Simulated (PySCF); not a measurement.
What ωB97X-D and PBE0 cost for C6H9FO2

C6H9FO2 (SMILES C=C(OC(C)F)C(C)=O) has 18 atoms, and is taken here as neutral and with spin multiplicity 1. An NMR calculation at the PBE0/pcSseg-1 level (198 basis functions) needed 78 s in PySCF, on 1 thread of an Intel Xeon at 2.5 GHz. Every run below took under five minutes.

Neighbour distances: C–F 1.37 Å, C–O 1.21 to 1.38 Å, C–C 1.34 to 1.50 Å, C–H 1.09 to 1.11 Å. NMR calculations, computed with PySCF 2.14.0 (with in-house routines). Settings: pcSseg-1 (198 functions); density fitting. Each one ran with 1 thread of an Intel Xeon at 2.5 GHz.

Method   Mean C shielding (ppm)  Mean H shielding (ppm)  HOMO–LUMO gap (eV)  Wall time  Notes
PBE0     80.2                    28.04                   5.81                78 s       continuum solvent, dichloromethane
ωB97X-D  80.7                    28.30                   9.53                1.9 min

No ratio is drawn from the two times, since the runs differ in settings.

Times are wall-clock times, each measured once on a shared host, where other jobs can slow it. The results hold for the settings shown, and need not be converged.
